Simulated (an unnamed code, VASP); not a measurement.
How long does r²SCAN take for WPd3N4?

The system is a crystal of composition WPd3N4. A relaxation of cell and atoms at the r²SCAN+rVV10 level (8 atoms, 8×8×8 k mesh) needed 85 s in the unnamed code, on 4 threads of an Arm Neoverse V1.

Starting cell: 8 atoms, space group I-42m, edges of 5.707 Å, angles of 131.5°, 131.5° and 71°, 12.75 Å³ per atom. Relaxation of cell and atoms, computed with the unnamed code. Settings: plane waves to 500 eV with PAW; an 8×8×8 k mesh; no spin polarisation. r²SCAN+rVV10 took 85 s on 4 threads of an Arm Neoverse V1. Result: relaxed volume 12.95 Å³/atom, no gap.

The cell is the same as at the start above. Single point with forces, stress and fields on a grid, run with VASP 6.6.1. Settings: plane waves to 600 eV with PAW (N, Pd, W_sv); a 6×6×6 k mesh; no spin polarisation; PBEsol. Result: no gap, pressure 0.4 GPa, largest force 0.146 eV/Å.

The r²SCAN+rVV10 run was launched with:
    dft run input.yaml --threads 4 --pin off --max-ram 4608MiB --backend cpu --events-out ev --progress --plain --runs-dir out

Times are wall-clock times, each measured once on a host shared with other jobs, which makes it rough. The unnamed code was a development build of December 2026, and later builds may differ in speed. The results hold for the settings shown, and need not be converged.
